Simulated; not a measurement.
Timings for C4H10S2: r²SCAN, CCSD(T) and more

C4H10S2 (SMILES CSC(C)SC) has 16 atoms, and is taken here as neutral and with spin multiplicity 1. A run at the CCSD(T)/def2-SVP level (142 basis functions) finished in 23 s, on 4 threads of an Arm Neoverse V1.

Neighbour distances: C–S 1.82 to 1.84 Å, C–C 1.53 Å, C–H 1.10 Å. Single points, run with an electronic-structure code. Hardware for each run: 4 threads of an Arm Neoverse V1.

Method   Basis                       Energy (hartree)  Correlation energy (hartree)  Wall time  Notes
MP2      def2-TZVPP (348 functions)  −953.49530        −1.06669                      9.0 s      14 frozen orbitals
CCSD(T)  def2-SVP (142 functions)    −952.93429        −0.95714                      23 s       14 frozen orbitals

No ratio is drawn from the two times, since the runs differ in settings.

Another geometry was used too. Neighbour distances: C–S 1.81 to 1.83 Å, C–C 1.51 Å, C–H 1.08 to 1.09 Å. Single point, run with an electronic-structure code. Settings: def2-SVP (142 functions); no search from other starts. r²SCAN-D4 took 1.8 s on 4 threads of an Arm Neoverse V1. Result: energy −954.30786 hartree.

The CCSD(T)/def2-SVP run was launched with:
    dft run input.yaml --threads 4 --pin off --max-ram 8700MiB --events-out events.jsonl --progress --plain --runs-dir runs

Times are wall-clock times, each measured once on a host shared with other jobs, which makes it rough. The program was a development build of December 2026, and later builds may differ in speed. Unless noted, its times include a search for a lower state from other starts. Results belong to these settings; their convergence is not shown here.
